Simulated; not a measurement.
What PBE and HSE06 cost for B17N17Br

The system is a supercell of composition B17N17Br with a charge of +1 per cell. A run at the HSE06 level (35 atoms, 1×1×1 shifted k mesh) needed 6.4 s, on 8 threads of an AMD EPYC 9R45 (Zen 5), building on an earlier run. Every run below took under ten seconds.

Cell: 35 atoms, edges of 7.465, 7.465 and 6.495 Å, angles of 90°, 90° and 120°, 8.96 Å³ per atom. Single points with forces, computed with an electronic-structure code. Settings: a 1×1×1 shifted k mesh; no spin polarisation. Each one ran with 8 threads of an AMD EPYC 9R45 (Zen 5).

Method  Basis                         Gap (eV)  Largest force (eV/Å)  Wall time  Notes
PBE     PAW (an earlier set), 550 eV  1.11      0.027                 1.1 s
r²SCAN  PAW (an earlier set), 500 eV  1.34      0.274                 1.5 s
HSE06   PAW (an earlier set), 420 eV  2.28      0.620                 6.4 s      started from an earlier run; also populations and analysis of states

No ratio to PBE is drawn for r²SCAN or HSE06, since the runs differ in settings.

The HSE06 run was launched with:
    dft run input.yaml --threads 8 --pin off --max-ram 18841MiB --backend cpu --events-out ev --progress --plain --runs-dir out

Times are wall-clock times, each measured once on a host shared with other jobs, which makes it rough. The program was a development build of December 2026, and later builds may differ in speed. Gaps lie between the cell's highest filled and lowest empty level on the k mesh. The 1×1×1 mesh is coarse, and a denser one would cost more. The results hold for the settings shown, and need not be converged.
